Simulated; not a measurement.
The cost of calculations on C4H9BFN

C4H9BFN (SMILES NB1CCC(F)C1) has 16 atoms, and is taken here as neutral and with spin multiplicity 3, which need not be its ground state. A run at the PBE0/def2-SVPD level (215 basis functions) needed 27 s, on 4 threads of an Arm Neoverse V1. Every run below took under a minute.

Neighbour distances include: C–F 1.38 Å, C–C 1.52 to 1.53 Å, B–N 1.39 Å, B–C 1.59 Å. Single point, computed with an electronic-structure code. Settings: def2-SVPD (215 functions); unrestricted. PBE0 took 27 s on 4 threads of an Arm Neoverse V1. Result: energy −336.51010 hartree.

Another geometry was used too. Neighbour distances include: C–F 1.39 Å, C–C 1.53 Å, B–N 1.38 Å, B–C 1.59 Å. Single point, run with an electronic-structure code. Settings: def2-SVP (143 functions); unrestricted; no search from other starts. r²SCAN-D4 took 4.8 s on 4 threads of an Arm Neoverse V1. Result: energy −336.67912 hartree.

The PBE0/def2-SVPD run was launched with:
    dft run input.yaml --threads 4 --pin off --max-ram 7830MiB --events-out events.jsonl --progress --plain --runs-dir runs

Times are wall-clock times, each measured once on a shared host, where other jobs can slow it. The program was a development build of December 2026, and later builds may differ in speed. Unless noted, its times include a search for a lower state from other starts. The results hold for the settings shown, and need not be converged.
